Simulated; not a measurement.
# What PBE and PBE0 cost for WSiNH10F

WSiNH10F has 14 atoms, and is taken here as neutral and with spin multiplicity 1. A geometry optimisation at the PBE0-D4/def2-SVP level (128 basis functions) needed 45 s, on 4 threads of an Arm Neoverse V2. Every run below took under a minute.

Neighbour distances at the start include: W–F 1.86 Å, Si–N 1.74 Å, W–H 1.65 to 1.72 Å, Si–H 1.49 to 1.50 Å. No bond of normal length joins WH5F and SiNH5, which come within 1.87 Å. Geometry optimisation, run with an electronic-structure code. Settings: def2-SVP (128 functions); core potential. PBE0-D4 took 45 s on 4 threads of an Arm Neoverse V2. Result: energy −516.67129 hartree, dipole 3.88 D.

Neighbour distances at the start include: W–F 1.85 Å, Si–N 1.75 Å, W–H 1.70 to 1.71 Å, Si–H 1.50 Å. No bond of normal length joins WH5F and SiNH5, which come within 2.13 Å. Geometry optimisation, computed with an electronic-structure code. Settings: def2-mTZVP (126 functions); core potential. PBE took 21 s on 4 threads of an AMD EPYC 9R45 (Zen 5). Result: energy −516.94595 hartree, dipole 4.09 D.

The PBE0-D4/def2-SVP run was launched with `dft run input.yaml --threads 4 --pin off --max-ram 5120MiB --backend cpu --events-out ev --progress --plain --runs-dir out`.

Times are wall-clock times, each measured once on a shared host, where other jobs can slow it. The program was a development build of December 2026, and later builds may differ in speed. Unless noted, its times include a search for a lower state from other starts. The results hold for the settings shown, and need not be converged.
